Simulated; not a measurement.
# The cost of calculations on C2H7AlOS

C2H7AlOS has 12 atoms, and is taken here as neutral and with spin multiplicity 1. A run at the CCSD(T)/def2-TZVPP level (275 basis functions) needed 5.4 min, on 4 threads of an Arm Neoverse N1. Every run below took under ten minutes.

Neighbour distances include: Al–S 2.56 Å, C–S 1.89 Å, Al–O 1.77 Å, Al–C 1.95 Å. Single points, computed with an electronic-structure code. Each run used 4 threads of an Arm Neoverse N1.

| Method | Basis | Energy (hartree) | Correlation energy (hartree) | HOMO–LUMO gap (eV) | Dipole (D) | Wall time | Notes |
| --- | --- | --- | --- | --- | --- | --- | --- |
| PBE-D4 | def2-TZVPP (275 functions) | −795.90985 | – | 4.61 | 2.29 | 6.0 s | also forces |
| r²SCAN-D4 | def2-TZVPP (275 functions) | −796.26687 | – | 5.20 | 2.36 | 11 s | also forces |
| B3LYP-D4 | def2-TZVPP (275 functions) | −796.46562 | – | 6.45 | 2.38 | 11 s | also forces |
| PBE0-D4 | def2-TZVPP (275 functions) | −795.97802 | – | 6.92 | – | 7.5 s |  |
| ωB97X-V | def2-TZVPP (275 functions) | −796.25548 | – | 11.41 | – | 17 s |  |
| B2PLYP | def2-TZVPP (275 functions) | −796.03292 | – | – | – | 11 s | 13 frozen orbitals |
| MP2 | def2-QZVPP (521 functions) | −795.19211 | −0.91393 | – | – | 45 s | 13 frozen orbitals |
| CCSD(T) | def2-TZVPP (275 functions) | −795.18977 | −0.93759 | – | – | 5.4 min | 13 frozen orbitals |

On like hardware and at like settings, r²SCAN-D4/def2-TZVPP took about 1.8 times as long as PBE-D4/def2-TZVPP, and B3LYP-D4/def2-TZVPP about 1.8 times. No ratio to PBE-D4/def2-TZVPP is drawn for the other higher levels, since the runs differ in settings.

The CCSD(T)/def2-TZVPP run was launched with `dft run in.yaml --threads 4 --pin off --events-out ev --progress --plain --max-ram 10444MiB`.

Each time is the wall time of a single run on a shared host, where other jobs can slow it. The program was a development build of December 2026, and later builds may differ in speed. Unless noted, its times include a search for a lower state from other starts. The results hold for the settings shown, and need not be converged.
